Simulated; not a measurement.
# Zn15O16: results and run times by method

The system is a supercell of composition Zn15O16. A run at the HSE06 level (31 atoms, 1×1×1 shifted k mesh) needed 42 s, on one NVIDIA H100 GPU and 2 threads of an AMD EPYC 7R13 (Zen 3), building on an earlier run. Every run below took under a minute.

Cell: 31 atoms, edges of 6.560, 6.560 and 10.588 Å, angles of 90°, 90° and 120°, 12.73 Å³ per atom. Single points with forces, computed with an electronic-structure code. Settings: a 1×1×1 shifted k mesh; spin-polarised; total moment held. Hardware for each run: one NVIDIA H100 GPU and 2 threads of an AMD EPYC 7R13 (Zen 3).

| Method | Basis | Gap (eV) | Largest force (eV/Å) | Net moment (μB) | Wall time | Notes |
| --- | --- | --- | --- | --- | --- | --- |
| LDA | PAW (an earlier set), 420 eV | 0.18 | 0.418 | 2.00 | 7.6 s |  |
| PBE | PAW (an earlier set), 550 eV | 0.20 | 0.029 | 2.00 | 4.5 s |  |
| r²SCAN | PAW (an earlier set), 500 eV | 0.26 | 0.207 | 2.00 | 5.0 s |  |
| HSE06 | PAW (an earlier set), 420 eV | 0.67 | 0.667 | 2.00 | 42 s | started from an earlier run; also populations, field gradients and analysis of states |

No ratio to PBE is drawn for r²SCAN or HSE06, since the runs differ in settings. The gap is 0.49 eV wider with HSE06 than with LDA. At one k point in this cell, the results of HSE06 may be off.

Times are wall-clock times, each measured once on a shared host, where other jobs can slow it. Other jobs may have used the GPU too. The times of the program are those of a development build of December 2026. With spin, its times can include a search for a lower state. Gaps lie between the cell's highest filled and lowest empty level on the k mesh. The 1×1×1 mesh is coarse, and a denser one would cost more. Results belong to these settings; their convergence is not shown here.
